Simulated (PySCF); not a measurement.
# How long does PBE0 take for H4Cl3F?

H4Cl3F (SMILES Cl.Cl.Cl.F) has 8 atoms, and is taken here as neutral and with spin multiplicity 1. An NMR calculation at the PBE0/pcSseg-2 level (221 basis functions) took 23 s in PySCF, on 1 thread of an Arm Neoverse V1. Every run below took under a minute.

Neighbour distances: Cl–H 1.31 to 1.32 Å, F–H 0.94 Å. No bond of normal length joins HF, HCl, HCl and HCl, which come within 1.75 Å. TDDFT calculation with polarisability, computed with PySCF 2.14.0 (with in-house routines). Settings: def2-SVPD (136 functions); density fitting. CAM-B3LYP (6 singlets and 2 triplets) took 15 s on 1 thread of an Arm Neoverse V1. Result: lowest singlet excitation 8.43 eV, HOMO–LUMO gap 11.77 eV.

The geometry is the same as above. NMR calculation with field gradients, run with PySCF 2.14.0 (with in-house routines). Settings: pcSseg-2 (221 functions); density fitting. PBE0 took 23 s on 1 thread of an Arm Neoverse V1. Result: mean H shielding 24.76 ppm, HOMO–LUMO gap 9.84 eV.

Times are wall-clock times, each measured once on a shared host, where other jobs can slow it. Results belong to these settings; their convergence is not shown here.
